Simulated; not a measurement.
# Ba3Al: results and run times by method

The system is a crystal of composition Ba3Al. A relaxation of cell and atoms at the r²SCAN level (8 atoms, 6×6×6 k mesh) took 63 s, on 2 threads of a virtual AMD Turin (Zen 5). Every run below took under five minutes.

Starting cell: 8 atoms, space group P6_3/mmc, edges of 8.249, 8.249 and 5.911 Å, angles of 90°, 90° and 120°, 43.55 Å³ per atom. Relaxation of cell and atoms, run with an electronic-structure code. Settings: plane waves to 500 eV with PAW; a 6×6×6 k mesh; no spin polarisation. r²SCAN took 63 s on 2 threads of a virtual AMD Turin (Zen 5). Result: relaxed volume 43.53 Å³/atom, no gap.

Starting cell: 8 atoms, space group P6_3/mmc, edges of 7.854, 7.854 and 5.882 Å, angles of 90°, 90° and 120°, 39.27 Å³ per atom. Relaxation of cell and atoms, run with an electronic-structure code. Settings: plane waves to 420 eV with PAW; a 6×6×6 k mesh; no spin polarisation. PBEsol took 91 s on 2 threads of an Arm Neoverse N1. Result: relaxed volume 39.94 Å³/atom, no gap.

The r²SCAN run was launched with `dft run input.yaml --threads 2 --pin off --max-ram 5120MiB --backend cpu --events-out ev --progress --plain --runs-dir out`.

Each time is the wall time of a single run on a host shared with other jobs, which makes it rough. The program was a development build of December 2026, and later builds may differ in speed. Results belong to these settings; their convergence is not shown here.
